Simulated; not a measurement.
How long does r²SCAN take for CH5GeSi?

CH5GeSi (SMILES C=[SiH][GeH2]) has 8 atoms, and is taken here as neutral and with spin multiplicity 2. A run at the r²SCAN-D4/def2-SVP level (89 basis functions) needed 2.9 s, on 2 threads of an Arm Neoverse V1. Every run below took under ten seconds.

Neighbour distances include: Ge–Si 2.36 Å, Si–C 1.78 Å, Ge–H 1.57 Å, Si–H 1.47 Å. Single points, computed with an electronic-structure code. Settings: unrestricted. Each one ran with 2 threads of an Arm Neoverse V1.

Method     Basis                    Energy (hartree)  Wall time  Notes
r²SCAN-D4  def2-SVP (89 functions)  −2407.06568       2.9 s      no search from other starts
HF         STO-3G (37 functions)    −2377.54914       0.42 s

No cost ratio is given, since the runs differ in settings. ⟨S²⟩ of the unrestricted determinant reaches 1.37, against 0.75 for a pure spin state.

The r²SCAN-D4/def2-SVP run was launched with:
    dft run input.yaml --threads 2 --pin off --max-ram 4350MiB --events-out events.jsonl --progress --plain --runs-dir runs

Each time is the wall time of a single run on a shared host, where other jobs can slow it. The program was a development build of December 2026, and later builds may differ in speed. Unless noted, its times include a search for a lower state from other starts. The results hold for the settings shown, and need not be converged.
